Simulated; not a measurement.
The cost of calculations on Al2Cl4F2

Al2Cl4F2 (SMILES [F][Al-](=[Cl+])[Cl+][Al-]([F])([Cl])[Cl]) has 8 atoms, and is taken here as neutral and with spin multiplicity 1. A run at the r²SCAN-D4/def2-SVP level (136 basis functions) took 5.1 s, on 2 threads of an AMD EPYC 7R43 (Zen 3). Every run below took under ten seconds.

Neighbour distances: Al–Cl 2.00 to 2.34 Å, Al–F 1.65 to 1.67 Å. Single points, run with an electronic-structure code. Each run used 2 threads of an AMD EPYC 7R43 (Zen 3).

Method     Basis                     Energy (hartree)  HOMO–LUMO gap (eV)  Wall time  Notes
r²SCAN-D4  def2-SVP (136 functions)  −2524.64264       5.28                5.1 s      no search from other starts
HF         STO-3G (64 functions)     −2492.89498       –                   0.71 s

No ratio is drawn from the two times, since the runs differ in settings.

The r²SCAN-D4/def2-SVP run was launched with:
    dft run input.yaml --threads 2 --pin off --max-ram 6090MiB --events-out events.jsonl --progress --plain --runs-dir runs

Times are wall-clock times, each measured once on a shared host, where other jobs can slow it. The times of the program are those of a development build of December 2026. Unless noted, its times include a search for a lower state from other starts. Results belong to these settings; their convergence is not shown here.
